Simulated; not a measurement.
Timings for BSi2H2Cl: PBE, CCSD(T) and more

BSi2H2Cl has 6 atoms, and is taken here as neutral and with spin multiplicity 1. A run at the CCSD(T)/def2-TZVPP level (185 basis functions) finished in 31 s, on 2 threads of an Arm Neoverse V1. Every run below took under a minute.

Neighbour distances include: Si–Si 2.39 Å, B–Cl 1.76 Å, B–Si 1.98 Å, Si–H 1.55 Å. Single points, run with an electronic-structure code. Settings: def2-TZVPP (185 functions). Hardware for each run: 2 threads of an Arm Neoverse V1.

Method     Energy (hartree)  Correlation energy (hartree)  HOMO–LUMO gap (eV)  Wall time  Notes
PBE-D4     −1064.71644       –                             –                   2.3 s
r²SCAN-D4  −1065.12489       –                             –                   4.9 s
B3LYP-D4   −1065.28884       –                             –                   3.1 s
PBE0-D4    −1064.80201       –                             4.78                3.4 s
ωB97M-V    −1065.14883       –                             –                   10 s
CCSD(T)    −1063.76685       −0.60425                      –                   31 s       16 frozen orbitals

On like hardware and at like settings, r²SCAN-D4 took about 2.2 times as long as PBE-D4, ωB97M-V about 4.4 times and CCSD(T) about 14 times.

The CCSD(T) run was launched with:
    dft run in.yaml --threads 2 --pin off --events-out ev --progress --plain --max-ram 4352MiB

Each time is the wall time of a single run on a host shared with other jobs, which makes it rough. The times of the program are those of a development build of December 2026. Unless noted, its times include a search for a lower state from other starts. The results hold for the settings shown, and need not be converged.
